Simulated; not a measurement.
# P47O: results and run times by method

The system is a slab of composition P47O. A run at the HSE06 level (48 atoms, 1×1×1 k mesh) needed 20 min, on 7 threads of an Arm Neoverse V2.

Starting cell: 48 atoms, edges of 13.141, 13.298 and 18.000 Å, angles of 90°. Relaxation of the atoms, computed with an electronic-structure code. Further output: populations. Settings: plane waves to 420 eV with PAW; a 1×1×1 k mesh; spin-polarised. PBEsol took 12 min on 7 threads of an Arm Neoverse V2. Result: gap 0.18 eV, net moment 1.00 μB.

Cell: 48 atoms, edges of 13.141, 13.298 and 18.000 Å, angles of 90°. Its atoms' positions may differ from those above. Single point with forces, populations and analysis of states, run with an electronic-structure code. Settings: plane waves to 420 eV with PAW; a 1×1×1 k mesh; spin-polarised. HSE06 took 20 min on 7 threads of an Arm Neoverse V2. Result: gap 0.83 eV, largest force 0.404 eV/Å, net moment 1.00 μB.

The HSE06 run was launched with `dft run in.yaml --threads 7 --pin off --max-ram 26600MiB --runs-dir r --events-out ev --progress --plain`.

Times are wall-clock times, each measured once on a shared host, where other jobs can slow it. The program was a development build of December 2026, and later builds may differ in speed. With spin, its times can include a search for a lower state. Gaps lie between the cell's highest filled and lowest empty level on the k mesh. Results belong to these settings; their convergence is not shown here.
